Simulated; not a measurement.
# C7H7ClF: results and run times by method

C7H7ClF (SMILES CC1=C(Cl)[CH+]CC(F)=C1) has 16 atoms, and is taken here with a charge of +1 and with spin multiplicity 1. A run at the CCSD(T)/def2-SVP level (165 basis functions) needed 65 s, on 4 threads of an Arm Neoverse V1.

Neighbour distances: C–Cl 1.72 Å, C–F 1.30 Å, C–C 1.37 to 1.47 Å, C–H 1.09 to 1.11 Å. Single points, run with an electronic-structure code. Each one ran with 4 threads of an Arm Neoverse V1.

| Method | Basis | Energy (hartree) | Correlation energy (hartree) | Wall time | Notes |
| --- | --- | --- | --- | --- | --- |
| MP2 | def2-TZVPP (388 functions) | −829.49353 | −1.52708 | 18 s | 13 frozen orbitals |
| CCSD(T) | def2-SVP (165 functions) | −828.72007 | −1.33405 | 65 s | 13 frozen orbitals |

No ratio is drawn from the two times, since the runs differ in settings.

Another geometry was used too. Neighbour distances: C–Cl 1.72 Å, C–F 1.31 Å, C–C 1.37 to 1.47 Å, C–H 1.08 to 1.10 Å. Single point, computed with an electronic-structure code. Settings: def2-SVP (165 functions); no search from other starts. r²SCAN-D4 took 2.5 s on 4 threads of an Arm Neoverse V1. Result: energy −830.06030 hartree.

The CCSD(T)/def2-SVP run was launched with `dft run input.yaml --threads 4 --pin off --max-ram 7830MiB --events-out events.jsonl --progress --plain --runs-dir runs`.

Each time is the wall time of a single run on a shared host, where other jobs can slow it. The program was a development build of December 2026, and later builds may differ in speed. Unless noted, its times include a search for a lower state from other starts. Results belong to these settings; their convergence is not shown here.
